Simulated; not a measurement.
# How long does CCSD(T) take for C5H5F3N2?

C5H5F3N2 (SMILES Cc1cn[nH]c1C(F)(F)F) has 15 atoms, and is taken here as neutral and with spin multiplicity 1. A run at the CCSD(T)/def2-SVP level (165 basis functions) finished in 4.1 min, on 2 threads of an Intel Xeon at 2.5 GHz (Skylake/Cascade Lake). Every run below took under five minutes.

Neighbour distances include: C–F 1.34 to 1.35 Å, N–N 1.33 Å, C–N 1.33 to 1.36 Å, C–C 1.39 to 1.50 Å. Single points, run with an electronic-structure code. Hardware for each run: 2 threads of an Intel Xeon at 2.5 GHz (Skylake/Cascade Lake).

| Method | Basis | Energy (hartree) | Correlation energy (hartree) | Wall time | Notes |
| --- | --- | --- | --- | --- | --- |
| MP2 | def2-TZVPP (380 functions) | −601.64215 | −1.95031 | 58 s | 10 frozen orbitals |
| CCSD(T) | def2-SVP (165 functions) | −600.61166 | −1.63008 | 4.1 min | 10 frozen orbitals |

No cost ratio is given, since the runs differ in settings.

Another geometry was used too. Neighbour distances include: C–F 1.34 Å, N–N 1.32 Å, C–N 1.32 to 1.36 Å, C–C 1.39 to 1.49 Å. Single point, computed with an electronic-structure code. Settings: def2-SVP (165 functions); no search from other starts. r²SCAN-D4 took 7.8 s on 2 threads of an Intel Xeon at 2.5 GHz (Skylake/Cascade Lake). Result: energy −601.82775 hartree, HOMO–LUMO gap 5.45 eV.

The CCSD(T)/def2-SVP run was launched with `dft run input.yaml --threads 2 --pin off --max-ram 5220MiB --events-out events.jsonl --progress --plain --runs-dir runs`.

Each time is the wall time of a single run on a shared host, where other jobs can slow it. The times of the program are those of a development build of December 2026. Unless noted, its times include a search for a lower state from other starts. Results belong to these settings; their convergence is not shown here.
